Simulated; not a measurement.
# Timings for C4H13NSi: r²SCAN, CCSD(T) and more

C4H13NSi (SMILES CC[SiH](C)NC) has 19 atoms, and is taken here as neutral and with spin multiplicity 1. A run at the CCSD(T)/def2-SVP level (153 basis functions) needed 8.7 s, on 4 threads of an AMD EPYC 9R45 (Zen 5). Every run below took under ten seconds.

Neighbour distances include: Si–N 1.75 Å, Si–C 1.89 Å, C–N 1.45 Å, C–C 1.54 Å. Single points, run with an electronic-structure code. Each one ran with 4 threads of an AMD EPYC 9R45 (Zen 5).

| Method | Basis | Energy (hartree) | Correlation energy (hartree) | Wall time | Notes |
| --- | --- | --- | --- | --- | --- |
| MP2 | def2-TZVPP (379 functions) | −503.60592 | −1.05183 | 3.3 s | 10 frozen orbitals |
| CCSD(T) | def2-SVP (153 functions) | −503.17531 | −0.96299 | 8.7 s | 10 frozen orbitals |

No ratio is drawn from the two times, since the runs differ in settings.

Another geometry was used too. Neighbour distances include: Si–N 1.72 Å, Si–C 1.90 to 1.91 Å, C–N 1.44 Å, C–C 1.53 Å. Single point, run with an electronic-structure code. Settings: def2-SVP (153 functions); no search from other starts. r²SCAN-D4 took 0.68 s on 4 threads of an AMD EPYC 9R45 (Zen 5). Result: energy −504.11734 hartree.

The CCSD(T)/def2-SVP run was launched with `dft run input.yaml --threads 4 --pin off --max-ram 7830MiB --events-out events.jsonl --progress --plain --runs-dir runs`.

Times are wall-clock times, each measured once on a host shared with other jobs, which makes it rough. The times of the program are those of a development build of December 2026. Unless noted, its times include a search for a lower state from other starts. Results belong to these settings; their convergence is not shown here.
